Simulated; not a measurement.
# How long does r²SCAN take for CHAlOS?

CHAlOS (SMILES O=[C]1[AlH][S]1) has 5 atoms, and is taken here as neutral and with spin multiplicity 3, which need not be its ground state. A run at the r²SCAN-D4/def2-SVP level (69 basis functions) finished in 3.6 s, on 1 thread of an Arm Neoverse V1.

Neighbour distances include: Al–S 2.32 Å, C–S 1.71 Å, Al–C 2.22 Å, C–O 1.18 Å. Single points, computed with an electronic-structure code. Settings: unrestricted. Hardware for each run: 1 thread of an Arm Neoverse V1.

| Method | Basis | Energy (hartree) | Wall time | Notes |
| --- | --- | --- | --- | --- |
| r²SCAN-D4 | def2-SVP (69 functions) | −754.09008 | 3.6 s | no search from other starts |
| HF | STO-3G (29 functions) | −743.91135 | 0.47 s |  |

No ratio is drawn from the two times, since the runs differ in settings.

The r²SCAN-D4/def2-SVP run was launched with `dft run input.yaml --threads 1 --pin off --max-ram 2610MiB --events-out events.jsonl --progress --plain --runs-dir runs`.

Times are wall-clock times, each measured once on a host shared with other jobs, which makes it rough. The times of the program are those of a development build of December 2026. Unless noted, its times include a search for a lower state from other starts. Results belong to these settings; their convergence is not shown here.
